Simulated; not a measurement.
# Si2H2TeF: results and run times by method

Si2H2TeF (SMILES F[Si]1=[Te+][SiH2]1) has 6 atoms, and is taken here with a charge of +1 and with spin multiplicity 1. A run at the CCSD(T)/def2-SVP level (86 basis functions) took 4.5 s, on 1 thread of an Intel Xeon 6975P-C (Granite Rapids). Every run below took under ten seconds.

Neighbour distances: Si–Te 2.35 to 2.66 Å, Si–Si 2.25 Å, Si–F 1.58 Å, Si–H 1.48 Å. Single points, computed with an electronic-structure code. Settings: core potential. Hardware for each run: 1 thread of an Intel Xeon 6975P-C (Granite Rapids).
- MP2 (def2-TZVPP, 193 functions; 15 frozen orbitals): 4.8 s; energy −946.24571 hartree, correlation energy −0.92132 hartree
- CCSD(T) (def2-SVP, 86 functions; 15 frozen orbitals): 4.5 s; energy −945.49117 hartree, correlation energy −0.52436 hartree

No ratio is drawn from the two times, since the runs differ in settings.

The CCSD(T)/def2-SVP run was launched with `dft run input.yaml --threads 1 --pin off --max-ram 2610MiB --events-out events.jsonl --progress --plain --runs-dir runs`.

Times are wall-clock times, each measured once on a host shared with other jobs, which makes it rough. The times of the program are those of a development build of December 2026. Unless noted, its times include a search for a lower state from other starts. Results belong to these settings; their convergence is not shown here.
